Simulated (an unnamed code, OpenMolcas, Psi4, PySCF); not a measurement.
# GeH2OCl at 17 levels of theory: results, times and hardware

GeH2OCl (SMILES [O][GeH2][Cl]) has 5 atoms, and is taken here as neutral and with spin multiplicity 2. A run at the CCSD(T)/def2-SVPD level (104 basis functions) needed 3.4 min in the unnamed code, on 1 thread of an Intel Xeon Platinum 8259CL (Cascade Lake).

Neighbour distances: Ge–Cl 2.14 Å, Ge–O 1.78 Å, Ge–H 1.53 Å. Single points, computed with the unnamed code. Settings: def2-SVPD (104 functions); unrestricted. Each run used 1 thread of an Intel Xeon Platinum 8259CL (Cascade Lake).

| Method | Energy (hartree) | Correlation energy (hartree) | Wall time | Notes |
| --- | --- | --- | --- | --- |
| PBE | −2612.56259 | – | 35 s |  |
| revPBE | −2612.88000 | – | 37 s |  |
| r²SCAN | −2613.07945 | – | 42 s |  |
| HF | −2610.44466 | – | 26 s |  |
| HSE06 | −2612.64479 | – | 34 s |  |
| PBE0 | −2612.65522 | – | 42 s |  |
| ωB97M-V | −2612.98702 | – | 3.0 min |  |
| PBE-QIDH | −2612.19294 | – | 74 s | 15 frozen orbitals |
| MP2 | −2610.96935 | −0.52469 | 22 s | 15 frozen orbitals |
| RPA@PBE0 | −2611.17447 | −0.75698 | 1.8 min | 15 frozen orbitals |
| CCSD(T) | −2611.01325 | −0.56859 | 3.4 min | 15 frozen orbitals |

No ratio to PBE is drawn for the higher levels, because of different settings or searches for a lower state. MP2 gives 92 % of the correlation energy of CCSD(T).

The geometry is the same as above. Single points, run with Psi4 1.11. Settings: def2-SVPD (104 functions); unrestricted.

| Method | Energy (hartree) | Correlation energy (hartree) | Dipole (D) | Hardware | Notes |
| --- | --- | --- | --- | --- | --- |
| PBE | −2612.56259 | – | 2.38 | 1 thread, Intel Xeon 6975P-C (Granite Rapids) | also forces |
| M06-L | −2613.08790 | – | 2.36 | 1 thread, AMD EPYC 7R43 (Zen 3) | also forces |
| HF | −2610.44466 | – | 2.34 | 1 thread, Intel Xeon Platinum 8259CL (Cascade Lake) | also forces |
| M06-2X | −2613.10820 | – | 2.28 | 1 thread, AMD EPYC 7R43 (Zen 3) | also forces |
| B2PLYP | −2612.56689 | – | – | 1 thread, Intel Xeon Platinum 8259CL (Cascade Lake) | 15 frozen orbitals; density fitting for correlation |
| MP2 | −2610.96935 | −0.52469 | – | 1 thread, Intel Xeon Platinum 8259CL (Cascade Lake) | 15 frozen orbitals |
| MP3 | −2610.98587 | −0.54121 | – | 1 thread, Intel Xeon Platinum 8259CL (Cascade Lake) | 15 frozen orbitals |
| CCSD | −2610.99786 | −0.55320 | – | 1 thread, Intel Xeon 6975P-C (Granite Rapids) | 15 frozen orbitals |

At the same numerical settings on the same kind of machine, M06-2X took about as long as M06-L. No ratio to M06-L is drawn for the other higher levels, since the runs differ in hardware and settings. MP2 gives 95 % of the correlation energy of CCSD.

The geometry is the same as above. Single points, computed with OpenMolcas 26.06. Settings: def2-SVPD (104 functions); unrestricted. Each run used 1 thread of an AMD EPYC 7R43 (Zen 3).

| Method | Energy (hartree) | Dipole (D) | Notes |
| --- | --- | --- | --- |
| PBE | −2612.56258 | 2.38 | also forces |
| r²SCAN | −2613.07930 | 2.29 |  |
| HF | −2610.44466 | 2.34 | also forces |
| PBE0 | −2612.65521 | 2.29 | also forces |

With matching settings and hardware, PBE0 took about as long as PBE. No ratio to PBE is drawn for r²SCAN, since the runs differ in settings.

The geometry is the same as above. Single points, computed with PySCF 2.14.0. Settings: unrestricted. Each one ran with 1 thread of an Arm Neoverse V1.

| Method | Basis | Energy (hartree) | Correlation energy (hartree) | Dipole (D) | Notes |
| --- | --- | --- | --- | --- | --- |
| PBE | def2-TZVPP (149 functions) | −2613.06551 | – | 2.23 |  |
| LRC-wPBEh | 6-31G (55 functions) | −2612.59571 | – | 3.05 | density fitting; also forces |
| MP2 | cc-pVDZ-DK (69 functions) | −2634.41350 | −0.40860 | – | sfX2C |

No ratio to PBE/def2-TZVPP is drawn for LRC-wPBEh/6-31G or MP2/cc-pVDZ-DK, since the runs differ in settings.

The CCSD(T)/def2-SVPD run was launched with `dft run input.yaml --threads 1 --pin off --max-ram 3480MiB --events-out events.jsonl --progress --plain --runs-dir runs`.

Times are wall-clock times, each measured once on a host shared with other jobs, which makes it rough. The times of the unnamed code are those of a development build of December 2026. Unless noted, its times include a search for a lower state from other starts. Results belong to these settings; their convergence is not shown here.
